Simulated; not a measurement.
# C16H8CaN8: results and run times by method

C16H8CaN8 has 33 atoms, and is taken here with a charge of +1 and with spin multiplicity 2. A run at the PBE0-D4/def2-TZVP level (828 basis functions) took 7.0 s, on one NVIDIA H100 GPU and 4 threads of an AMD EPYC 7R13 (Zen 3). Every run below took under ten seconds.

Neighbour distances: Ca–N 2.27 Å, C–N 1.34 to 1.38 Å, C–C 1.37 to 1.47 Å, C–H 1.10 Å. Single points, computed with an electronic-structure code. Settings: def2-TZVP (828 functions); unrestricted; no search from other starts; density fitting. Each run used one NVIDIA H100 GPU and 4 threads of an AMD EPYC 7R13 (Zen 3).
- PBE-D4 (started from an earlier run): 5.5 s; energy −1728.96770 hartree
- B97M-V (started from an earlier run): 9.5 s; energy −1730.18528 hartree
- PBE0-D4: 7.0 s; energy −1729.01930 hartree

No ratio to PBE-D4 is drawn for B97M-V or PBE0-D4, because of different settings or a start from an earlier run.

The PBE0-D4 run was launched with `dft run in.yaml --threads 4 --pin off --events-out ev --progress --plain --max-ram 46080MiB --backend cuda --devices 0, --max-vram 37GiB`.

Each time is the wall time of a single run on a host shared with other jobs, which makes it rough. Other jobs may have used the GPU too. The program was a development build of December 2026, and later builds may differ in speed. The results hold for the settings shown, and need not be converged.
